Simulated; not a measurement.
# What HF and r²SCAN cost for C2H8OSn

C2H8OSn has 12 atoms, and is taken here as neutral and with spin multiplicity 1. A run at the r²SCAN-D4/def2-SVP level (108 basis functions) needed 2.3 s, on 2 threads of an Arm Neoverse V1. Every run below took under ten seconds.

Neighbour distances: Sn–O 2.54 Å, C–O 1.41 Å, Sn–H 1.81 to 1.82 Å, C–H 1.08 to 1.09 Å. Single points, run with an electronic-structure code. Each run used 2 threads of an Arm Neoverse V1.

| Method | Basis | Energy (hartree) | Wall time | Notes |
| --- | --- | --- | --- | --- |
| r²SCAN-D4 | def2-SVP (108 functions) | −370.36403 | 2.3 s | no search from other starts; core potential |
| HF | STO-3G (50 functions) | −6116.53125 | 0.70 s |  |

No ratio is drawn from the two times, since the runs differ in settings.

The r²SCAN-D4/def2-SVP run was launched with `dft run input.yaml --threads 2 --pin off --max-ram 4350MiB --events-out events.jsonl --progress --plain --runs-dir runs`.

Times are wall-clock times, each measured once on a host shared with other jobs, which makes it rough. The times of the program are those of a development build of December 2026. Unless noted, its times include a search for a lower state from other starts. Results belong to these settings; their convergence is not shown here.
